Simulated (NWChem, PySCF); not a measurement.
# What B3LYP cost for C3H3Cl

C3H3Cl (SMILES C=C[C]Cl) has 7 atoms, and is taken here as neutral and with spin multiplicity 3, which need not be its ground state. A run at the B3LYP/6-31G* level (70 basis functions) took 47 s in NWChem, on 1 thread of an Intel Xeon Platinum 8488C (Sapphire Rapids).

Neighbour distances: C–Cl 1.64 Å, C–C 1.36 to 1.38 Å, C–H 1.07 to 1.08 Å. Single points with forces, run with NWChem 7.3.0. Settings: unrestricted. Each one ran with 1 thread of an Intel Xeon Platinum 8488C (Sapphire Rapids).
- HF (3-21G, 46 functions): 3.3 s; energy −571.89031 hartree, dipole 1.68 D
- B3LYP (6-31G*, 70 functions; Cartesian functions): 47 s; energy −576.17866 hartree, dipole 0.89 D

No cost ratio is given, since the runs differ in settings. ⟨S²⟩ of the unrestricted determinant reaches 2.24, against 2.00 for a pure spin state.

Another geometry was used too. Neighbour distances: C–Cl 1.83 Å, C–C 1.38 Å, C–H 1.07 to 1.08 Å. Single point, computed with PySCF 2.14.0. Settings: 6-311+G* (109 functions); unrestricted; density fitting; Cartesian functions. XLYP-D4 result: energy −576.42374 hartree, dipole 1.47 D.

The B3LYP/6-31G* run was launched with `nwchem nw.nw > nw.out`.

Each time is the wall time of a single run on a host shared with other jobs, which makes it rough. The results hold for the settings shown, and need not be converged.
